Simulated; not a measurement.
# B3As3 at 8 levels of theory: results, times and hardware

B3As3 has 6 atoms, and is taken here as neutral and with spin multiplicity 1. A run at the CCSD(T)/def2-SVP level (138 basis functions) needed 25 s, on 4 threads of an Arm Neoverse V2, building on an earlier run. Every run below took under a minute.

Neighbour distances: As–As 2.56 Å, B–As 1.97 to 2.22 Å, B–B 1.55 to 1.75 Å. Single points, computed with an electronic-structure code. Settings: no search from other starts; started from an earlier run. Each one ran with 4 threads of an Arm Neoverse V2.

| Method | Basis | Energy (hartree) | Correlation energy (hartree) | HOMO–LUMO gap (eV) | Dipole (D) | Wall time | Notes |
| --- | --- | --- | --- | --- | --- | --- | --- |
| PBE-D4 | def2-TZVP (237 functions) | −6781.08401 | – | 2.22 | – | 3.6 s |  |
| B97M-V | def2-TZVP (237 functions) | −6780.98367 | – | 2.61 | – | 14 s |  |
| r²SCAN-D4 | def2-TZVP (237 functions) | −6782.11129 | – | 2.46 | – | 8.5 s |  |
| PBE0-D4 | def2-TZVP (237 functions) | −6781.27643 | – | 3.87 | 1.68 | 10 s | also forces |
| B2PLYP | def2-TZVP (237 functions) | −6780.98449 | – | – | – | 12 s | 30 frozen orbitals |
| MP2 | def2-TZVP (237 functions) | −6777.69516 | −1.10647 | – | – | 8.0 s | 30 frozen orbitals |
| RPA@PBE | def2-TZVP (237 functions) | −6778.11782 | −1.60821 | – | – | 8.0 s | 30 frozen orbitals |
| CCSD(T) | def2-SVP (138 functions) | −6776.66607 | −0.99460 | – | – | 25 s | 30 frozen orbitals |

No ratio to PBE-D4/def2-TZVP is drawn for the higher levels, because of different settings or a start from an earlier run.

The CCSD(T)/def2-SVP run was launched with `dft run in.yaml --threads 4 --pin off --events-out ev --progress --plain --max-ram 4787MiB`.

Each time is the wall time of a single run on a host shared with other jobs, which makes it rough. The program was a development build of December 2026, and later builds may differ in speed. The results hold for the settings shown, and need not be converged.
